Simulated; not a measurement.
# C2H9NOSi at 11 levels of theory: results, times and hardware

C2H9NOSi (SMILES C[SiH2]OCN) has 14 atoms, and is taken here as neutral and with spin multiplicity 1. A run at the CCSD(T)/def2-TZVPP level (292 basis functions) took 3.1 min, on 4 threads of an Intel Xeon Platinum 8488C (Sapphire Rapids).

Neighbour distances include: Si–O 1.65 Å, Si–C 1.86 Å, C–O 1.41 Å, C–N 1.43 Å. Single points, run with an electronic-structure code. Each run used 4 threads of an Intel Xeon Platinum 8488C (Sapphire Rapids).

| Method | Basis | Energy (hartree) | Correlation energy (hartree) | HOMO–LUMO gap (eV) | Dipole (D) | Wall time | Notes |
| --- | --- | --- | --- | --- | --- | --- | --- |
| LDA | def2-TZVPP (292 functions) | −498.30303 | – | 5.57 | – | 1.7 s |  |
| revPBE-D4 | def2-TZVPP (292 functions) | −501.12738 | – | 5.72 | – | 1.9 s |  |
| B97M-V | def2-TZVPP (292 functions) | −501.12568 | – | 6.34 | – | 6.5 s |  |
| r²SCAN-D4 | def2-TZVPP (292 functions) | −501.08711 | – | 6.50 | 2.24 | 3.7 s | also forces |
| HSE06-D4 | def2-TZVPP (292 functions) | −500.85224 | – | 7.22 | – | 2.9 s |  |
| PBE0-D4 | def2-TZVPP (292 functions) | −500.87095 | – | 8.00 | – | 2.6 s |  |
| ωB97X-V | def2-TZVPP (292 functions) | −501.12097 | – | 12.43 | – | 6.0 s |  |
| B2PLYP | def2-TZVPP (292 functions) | −500.93989 | – | – | – | 5.0 s | 9 frozen orbitals |
| MP2 | def2-QZVPP (568 functions) | −500.37514 | −0.99440 | – | – | 26 s | 9 frozen orbitals |
| RPA@PBE | def2-TZVPP (292 functions) | −500.84436 | −1.54314 | – | – | 5.5 s | 9 frozen orbitals |
| CCSD(T) | def2-TZVPP (292 functions) | −500.37431 | −1.01344 | – | – | 3.1 min | 9 frozen orbitals |

On like hardware and at like settings, B2PLYP/def2-TZVPP took about 2.9 times as long as LDA/def2-TZVPP, RPA@PBE/def2-TZVPP about 3.2 times and CCSD(T)/def2-TZVPP about 110 times. No ratio to LDA/def2-TZVPP is drawn for r²SCAN-D4/def2-TZVPP or MP2/def2-QZVPP, since the runs differ in settings.

The CCSD(T)/def2-TZVPP run was launched with `dft run in.yaml --threads 4 --pin off --events-out ev --progress --plain --max-ram 10444MiB`.

Times are wall-clock times, each measured once on a shared host, where other jobs can slow it. The times of the program are those of a development build of December 2026. Unless noted, its times include a search for a lower state from other starts. Results belong to these settings; their convergence is not shown here.
